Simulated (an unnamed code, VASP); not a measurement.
# What PBE and HSE06 cost for BeGa11O17

The system is a supercell of composition BeGa11O17. A run at the HSE06 level (29 atoms, 1×1×1 shifted k mesh) finished in 53 s in the unnamed code, on 8 threads of an AMD EPYC 7R13 (Zen 3).

Cell: 29 atoms, edges of 9.250, 5.877 and 6.416 Å, angles of 103.3°, 103.9° and 90°, 11.34 Å³ per atom. Single points with forces, run with the unnamed code. Settings: spin-polarised; total moment held. Hardware for each run: 8 threads of an AMD EPYC 7R13 (Zen 3).

| Method | Basis | k mesh | Gap (eV) | Largest force (eV/Å) | Net moment (μB) | Wall time |
| --- | --- | --- | --- | --- | --- | --- |
| LDA | PAW (an earlier set), 420 eV | 1×1×1 shifted | 0.54 | 0.463 | 1.00 | 3.4 s |
| PBE | PAW (an earlier set), 420 eV | 2×2×2 shifted | 0.68 | 0.080 | 1.00 | 9.3 s |
| r²SCAN | PAW (an earlier set), 500 eV | 1×1×1 shifted | 1.33 | 0.433 | 1.00 | 7.1 s |
| HSE06 | PAW (an earlier set), 420 eV | 1×1×1 shifted | 2.01 | 0.620 | 1.00 | 53 s |

No ratio to PBE is drawn for r²SCAN or HSE06, since the runs differ in settings. The gap is 1.47 eV wider with HSE06 than with LDA. At one k point in this cell, the results of HSE06 may be off.

Cell: 29 atoms, edges of 9.250, 5.877 and 6.416 Å, angles of 103.3°, 103.9° and 90°, 11.34 Å³ per atom. Its atoms' positions may differ from those above. Single point with forces, stress and populations, computed with VASP 6.6.1. Settings: plane waves to 580 eV with PAW (Be, Ga_d, O); a 1×1×1 k mesh; spin-polarised; total moment held; r²SCANh (PRECFOCK = Fast). Result: pressure −7.4 GPa, largest force 0.386 eV/Å, net moment 1.00 μB.

The HSE06 run was launched with `dft run input.yaml --threads 8 --pin off --max-ram 18841MiB --backend cpu --events-out ev --progress --plain --runs-dir out`.

Each time is the wall time of a single run on a host shared with other jobs, which makes it rough. The unnamed code was a development build of December 2026, and later builds may differ in speed. With spin, its times can include a search for a lower state. Gaps lie between the cell's highest filled and lowest empty level on the k mesh. The 1×1×1 mesh is coarse, and a denser one would cost more. The results hold for the settings shown, and need not be converged.
